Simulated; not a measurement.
The cost of calculations on Zr5CuSb3

The system is a crystal of composition Zr5CuSb3. A run at the r²SCAN level (18 atoms, 5×5×6 k mesh) needed 4.4 min, on 1 thread of an Arm Neoverse V1.

Cell: 18 atoms, space group P6_3/mcm, edges of 8.610, 8.610 and 5.832 Å, angles of 90°, 90° and 120°, 20.80 Å³ per atom. Single points with forces and stress, computed with an electronic-structure code. Settings: no spin polarisation. Each run used 1 thread of an Arm Neoverse V1.

Method  Basis        k mesh  Gap (eV)  Pressure (GPa)  Largest force (eV/Å)  Wall time  Notes
PBE     PAW, 420 eV  3×3×4   none      0.7             0.116                 40 s
r²SCAN  PAW, 500 eV  5×5×6   none      −0.1            0.029                 4.4 min    also populations, fields on a grid and field gradients

No ratio is drawn from the two times, since the runs differ in settings.

The r²SCAN run was launched with:
    dft run input.yaml --threads 1 --pin off --max-ram 2560MiB --backend cpu --events-out ev --progress --plain --runs-dir out

Each time is the wall time of a single run on a host shared with other jobs, which makes it rough. The program was a development build of December 2026, and later builds may differ in speed. Results belong to these settings; their convergence is not shown here.
